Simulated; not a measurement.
# What HF and r²SCAN cost for CH5KSSn

CH5KSSn has 9 atoms, and is taken here as neutral and with spin multiplicity 1. A run at the r²SCAN-D4/def2-SVP level (107 basis functions) finished in 6.9 s, on 2 threads of an Intel Xeon at 2.5 GHz (Skylake/Cascade Lake). Every run below took under ten seconds.

Neighbour distances include: K–Sn 3.29 Å, Sn–C 2.30 Å, K–S 3.14 Å, C–S 1.81 Å. Single points, run with an electronic-structure code. Each run used 2 threads of an Intel Xeon at 2.5 GHz (Skylake/Cascade Lake).

| Method | Basis | Energy (hartree) | Wall time | Notes |
| --- | --- | --- | --- | --- |
| r²SCAN-D4 | def2-SVP (107 functions) | −1253.28214 | 6.9 s | no search from other starts; core potential |
| HF | STO-3G (59 functions) | −6989.82752 | 3.6 s |  |

No cost ratio is given, since the runs differ in settings.

The r²SCAN-D4/def2-SVP run was launched with `dft run input.yaml --threads 2 --pin off --max-ram 4350MiB --events-out events.jsonl --progress --plain --runs-dir runs`.

Times are wall-clock times, each measured once on a host shared with other jobs, which makes it rough. The program was a development build of December 2026, and later builds may differ in speed. Unless noted, its times include a search for a lower state from other starts. The results hold for the settings shown, and need not be converged.
